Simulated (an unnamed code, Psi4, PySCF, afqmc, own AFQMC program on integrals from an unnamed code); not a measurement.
SiHCl2 at 20 levels of theory: results, times and hardware

SiHCl2 (SMILES Cl[SiH]Cl) has 4 atoms, and is taken here as neutral and with spin multiplicity 2.

Neighbour distances: Si–Cl 2.05 Å, Si–H 1.49 Å. Single points, computed with the unnamed code. Settings: STO-3G (28 functions); unrestricted. Each run used 1 thread of an Arm Neoverse V2.

Method    Energy (hartree)  Correlation energy (hartree)  Wall time  Notes
PBE       −1196.58022       –                             2.1 s
revPBE    −1196.91694       –                             2.0 s
r²SCAN    −1197.11886       –                             6.3 s
HF        −1195.40515       –                             0.20 s
B3LYP     −1197.14094       –                             2.3 s
PBE0      −1196.77005       –                             2.4 s
ωB97M-V   −1197.27331       –                             28 s
B2PLYP    −1196.68351       –                             2.6 s      15 frozen orbitals
MP2       −1195.44034       −0.03519                      0.22 s     15 frozen orbitals
RPA@PBE   −1195.48457       −0.10050                      2.5 s      15 frozen orbitals
CCSD(T)   −1195.45485       −0.04969                      0.32 s     15 frozen orbitals
CCSDT     −1195.45521       −0.05006                      0.66 s     15 frozen orbitals
CCSDT(Q)  −1195.45521       −0.05006                      0.98 s     15 frozen orbitals
CCSDTQ    −1195.45521       −0.05005                      75 s       15 frozen orbitals
full CI   −1195.45520       –                             1.4 s      15 frozen orbitals

No ratio to PBE is drawn for the higher levels, because of different settings or searches for a lower state. CCSDTQ lies 0.36 millihartree below CCSD(T).

Another geometry was used too. Neighbour distances: Si–Cl 2.06 Å, Si–H 1.50 Å. Single point, run with afqmc (an in-house AFQMC program). Settings: def2-SVP (59 functions); unrestricted; 19 correlated electrons; integrals made beforehand. AFQMC/CISD (phaseless, with the CISD trial state; statistical error 0.14 millihartree) result: energy −1208.57623 hartree.

Neighbour distances: Si–Cl 2.05 Å, Si–H 1.49 Å. Single points, computed with Psi4 1.11. Settings: unrestricted.

Method      Basis                              Energy (hartree)  Correlation energy (hartree)  Dipole (D)  Notes
r²SCAN      def2-SVPD (86 functions)           −1210.09333       –                             1.06
B3LYP       6-31G* (59 functions)              −1210.53124       –                             1.38        Cartesian functions; also forces
DSD-PBEP86  cc-pVTZ (116 functions)            −1209.68825       –                             –           15 frozen orbitals; density fitting for correlation
MP2         6-311++G(3df,3pd) (159 functions)  −1209.08572       −0.46774                      –           15 frozen orbitals; density fitting; density fitting for correlation
MP3         cc-pVTZ (116 functions)            −1209.14650       −0.51261                      –           15 frozen orbitals
CCSD        6-311G** (84 functions)            −1208.97017       −0.38067                      –           15 frozen orbitals

No ratio to r²SCAN/def2-SVPD is drawn for the higher levels, since the runs differ in hardware or settings.

The geometry is the same as just above. Single points, computed with PySCF 2.14.0. Settings: STO-3G (28 functions); unrestricted. Each one ran with 1 thread of an Arm Neoverse V1.

Method   Energy (hartree)  Correlation energy (hartree)  Dipole (D)  Notes
PBE      −1196.58022       –                             2.35
r²SCAN   −1197.11883       –                             2.53
PBE0     −1196.77005       –                             2.62
B2PLYP   −1196.68351       –                             –           15 frozen orbitals
MP2      −1195.44034       −0.03519                      –           15 frozen orbitals
CISD     −1195.45286       −0.04771                      –           15 frozen orbitals
CCSD(T)  −1195.45485       −0.04969                      –           15 frozen orbitals
CCSDT    −1195.45521       −0.05006                      –           15 frozen orbitals

CCSDT lies 0.36 millihartree below CCSD(T).

The CCSD/6-311G** run was launched with:
    psi4 calc.in calc.out -n 1

Each time is the wall time of a single run on a shared host, where other jobs can slow it. The times of the unnamed code are those of a development build of December 2026. Unless noted, its times include a search for a lower state from other starts. The results hold for the settings shown, and need not be converged.
